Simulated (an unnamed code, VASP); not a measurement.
What r²SCAN cost for ScGaS3

The system is a crystal of composition ScGaS3. A relaxation of cell and atoms at the r²SCAN+rVV10 level (10 atoms, 4×4×4 k mesh) took 49 s in the unnamed code, on 4 threads of an Intel Xeon 6975P-C (Granite Rapids).

Starting cell: 10 atoms, space group R-3, edges of 6.711 Å, angles of 55.6°, 19.18 Å³ per atom. Relaxation of cell and atoms, computed with the unnamed code. Further output: fields on a grid. Settings: plane waves to 500 eV with PAW; a 4×4×4 k mesh; no spin polarisation. r²SCAN+rVV10 took 49 s on 4 threads of an Intel Xeon 6975P-C (Granite Rapids). Result: relaxed volume 19.42 Å³/atom, gap 1.66 eV.

The cell is the same as at the start above. Single point with forces, stress and fields on a grid, computed with VASP 6.6.1. Settings: plane waves to 500 eV with PAW (Ga_d, S, Sc_sv); a 4×4×4 k mesh; no spin polarisation; PBEsol. Result: gap 1.28 eV, pressure 0.1 GPa, largest force 0.029 eV/Å.

The r²SCAN+rVV10 run was launched with:
    dft run input.yaml --threads 4 --pin off --max-ram 4608MiB --backend cpu --events-out ev --progress --plain --runs-dir out

Each time is the wall time of a single run on a shared host, where other jobs can slow it. The unnamed code was a development build of December 2026, and later builds may differ in speed. Gaps are read on the k mesh, which can miss the band edges. Results belong to these settings; their convergence is not shown here.
